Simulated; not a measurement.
# The cost of calculations on ZrSi

The system is a crystal of composition ZrSi. A relaxation of cell and atoms at the r²SCAN level (8 atoms, 4×6×4 k mesh) finished in 37 s, on 2 threads of a virtual AMD Turin (Zen 5). Every run below took under ten minutes.

Starting cell: 8 atoms, space group Pnma, edges of 6.744, 3.771 and 5.174 Å, angles of 90°, 16.45 Å³ per atom. Relaxation of cell and atoms, computed with an electronic-structure code. Settings: plane waves to 500 eV with PAW; a 4×6×4 k mesh; no spin polarisation. r²SCAN took 37 s on 2 threads of a virtual AMD Turin (Zen 5). Result: relaxed volume 17.66 Å³/atom, no gap.

Starting cell: 8 atoms, space group Pnma, edges of 7.014, 3.809 and 5.317 Å, angles of 90°, 17.76 Å³ per atom. Relaxation of cell and atoms, computed with an electronic-structure code. Settings: plane waves to 420 eV with PAW; a 6×10×8 k mesh; no spin polarisation. PBE took 5.1 min on 1 thread of an Intel Xeon at 2.5 GHz (Skylake/Cascade Lake). Result: relaxed volume 17.75 Å³/atom, no gap.

The r²SCAN run was launched with `dft run input.yaml --threads 2 --pin off --max-ram 5120MiB --backend cpu --events-out ev --progress --plain --runs-dir out`.

Times are wall-clock times, each measured once on a host shared with other jobs, which makes it rough. The times of the program are those of a development build of December 2026. Results belong to these settings; their convergence is not shown here.
